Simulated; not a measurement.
# How long does CCSD(T) take for Mg2H4O2?

Mg2H4O2 has 8 atoms, and is taken here as neutral and with spin multiplicity 1. A run at the CCSD(T)/def2-TZVPP level (182 basis functions) needed 74 s, on 4 threads of an Intel Xeon Platinum 8375C (Ice Lake), building on an earlier run. Every run below took under five minutes.

Neighbour distances: Mg–Mg 2.97 Å, Mg–O 1.97 Å, Mg–H 1.71 Å, O–H 0.97 Å. Single points, computed with an electronic-structure code. Settings: no search from other starts; started from an earlier run. Each one ran with 4 threads of an Intel Xeon Platinum 8375C (Ice Lake).

| Method | Basis | Energy (hartree) | Correlation energy (hartree) | HOMO–LUMO gap (eV) | Wall time | Notes |
| --- | --- | --- | --- | --- | --- | --- |
| PBE-D4 | def2-TZVP (150 functions) | −552.80878 | – | 4.59 | 1.3 s |  |
| B97M-V | def2-TZVP (150 functions) | −553.10155 | – | 4.97 | 3.9 s |  |
| r²SCAN-D4 | def2-TZVP (150 functions) | −553.10024 | – | 5.34 | 2.2 s |  |
| HF | def2-TZVP (150 functions) | −551.48938 | – | 11.63 | 1.5 s |  |
| B3LYP-D4 | def2-TZVP (150 functions) | −553.28459 | – | 6.05 | 2.7 s |  |
| LC-ωPBE | def2-TZVP (150 functions) | −552.99417 | – | 11.11 | 2.3 s |  |
| ωB97X-V | def2-TZVP (150 functions) | −553.10486 | – | 10.59 | 5.5 s |  |
| B2PLYP | def2-TZVP (150 functions) | −552.99515 | – | – | 4.0 s | 4 frozen orbitals |
| MP2 | def2-TZVP (150 functions) | −552.39140 | −0.90200 | – | 1.7 s | 4 frozen orbitals |
| RPA@PBE | def2-TZVP (150 functions) | −552.84237 | −1.39229 | – | 2.8 s | 4 frozen orbitals |
| CCSD(T) | def2-TZVPP (182 functions) | −552.45864 | −0.96614 | – | 74 s | 4 frozen orbitals |

No ratio to PBE-D4/def2-TZVP is drawn for the higher levels, because of different settings or a start from an earlier run.

The CCSD(T)/def2-TZVPP run was launched with `dft run in.yaml --threads 4 --pin off --events-out ev --progress --plain --max-ram 3916MiB`.

Each time is the wall time of a single run on a host shared with other jobs, which makes it rough. The program was a development build of December 2026, and later builds may differ in speed. The results hold for the settings shown, and need not be converged.
